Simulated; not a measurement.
# What HF and r²SCAN cost for Si2H2ClF

Si2H2ClF (SMILES F[SiH]([SiH])Cl) has 6 atoms, and is taken here as neutral and with spin multiplicity 3, which need not be its ground state. A run at the r²SCAN-D4/def2-SVP level (78 basis functions) finished in 8.5 s, on 1 thread of an Intel Xeon at 2.5 GHz (Skylake/Cascade Lake). Every run below took under ten seconds.

Neighbour distances: Si–Cl 2.05 Å, Si–Si 2.25 Å, Si–F 1.62 Å, Si–H 1.46 to 1.47 Å. Single points, computed with an electronic-structure code. Settings: unrestricted. Each run used 1 thread of an Intel Xeon at 2.5 GHz (Skylake/Cascade Lake).

| Method | Basis | Energy (hartree) | Wall time | Notes |
| --- | --- | --- | --- | --- |
| r²SCAN-D4 | def2-SVP (78 functions) | −1139.71814 | 8.5 s | no search from other starts |
| HF | STO-3G (34 functions) | −1124.97691 | 1.6 s |  |

No cost ratio is given, since the runs differ in settings.

The r²SCAN-D4/def2-SVP run was launched with `dft run input.yaml --threads 1 --pin off --max-ram 2610MiB --events-out events.jsonl --progress --plain --runs-dir runs`.

Times are wall-clock times, each measured once on a shared host, where other jobs can slow it. The program was a development build of December 2026, and later builds may differ in speed. Unless noted, its times include a search for a lower state from other starts. The results hold for the settings shown, and need not be converged.
